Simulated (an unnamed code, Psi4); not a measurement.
# HOI: results and run times by method

HOI has 3 atoms, and is taken here with a charge of −1 and with spin multiplicity 2. A run at the MP2/def2-SVP level (45 basis functions) finished in 1.6 s in Psi4, on 1 thread of an Intel Xeon 6975P-C (Granite Rapids).

Neighbour distances: O–I 1.96 Å, O–H 0.96 Å. Single point, run with Psi4 1.11. Settings: def2-SVP (45 functions); unrestricted; core potential. MP2 (no frozen orbitals) took 1.6 s on 1 thread of an Intel Xeon 6975P-C (Granite Rapids). Result: energy −372.28860 hartree, correlation energy −0.32942 hartree.

Another geometry was used too. Neighbour distances: O–I 1.97 Å, O–H 0.96 Å. Single point, run with the unnamed code. Settings: def2-SVP (45 functions); unrestricted; core potential; PBE0-DH (5 frozen orbitals). Result: energy −373.23946 hartree.

The MP2 run was launched with `psi4 -n 1 calc.in calc.out`.

Each time is the wall time of a single run on a host shared with other jobs, which makes it rough. Results belong to these settings; their convergence is not shown here.
